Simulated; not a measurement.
# Timings for C10H12HfO2: PBE, PBE0 and more

C10H12HfO2 has 25 atoms, and is taken here as neutral and with spin multiplicity 3, which need not be its ground state. A run at the PBE0-D4/def2-SVP level (260 basis functions) finished in 26 s, on 4 threads of an AMD EPYC 9R45 (Zen 5). Every run below took under a minute.

Neighbour distances include: Hf–O 2.00 Å, Hf–C 2.56 to 2.57 Å, C–C 1.42 to 1.43 Å, O–H 0.97 Å. Single points, computed with an electronic-structure code. Settings: def2-SVP (260 functions); unrestricted; no search from other starts; core potential. Each run used 4 threads of an AMD EPYC 9R45 (Zen 5).

| Method | Energy (hartree) | Wall time | Notes |
| --- | --- | --- | --- |
| PBE-D4 | −585.75569 | 7.0 s | started from an earlier run |
| r²SCAN-D4 | −586.09472 | 23 s | started from an earlier run |
| PBE0-D4 | −585.74583 | 26 s |  |

No ratio to PBE-D4 is drawn for r²SCAN-D4 or PBE0-D4, because of different settings or a start from an earlier run.

The PBE0-D4 run was launched with `dft run in.yaml --threads 4 --pin off --events-out ev --progress --plain --max-ram 6963MiB`.

Each time is the wall time of a single run on a shared host, where other jobs can slow it. The times of the program are those of a development build of December 2026. Results belong to these settings; their convergence is not shown here.
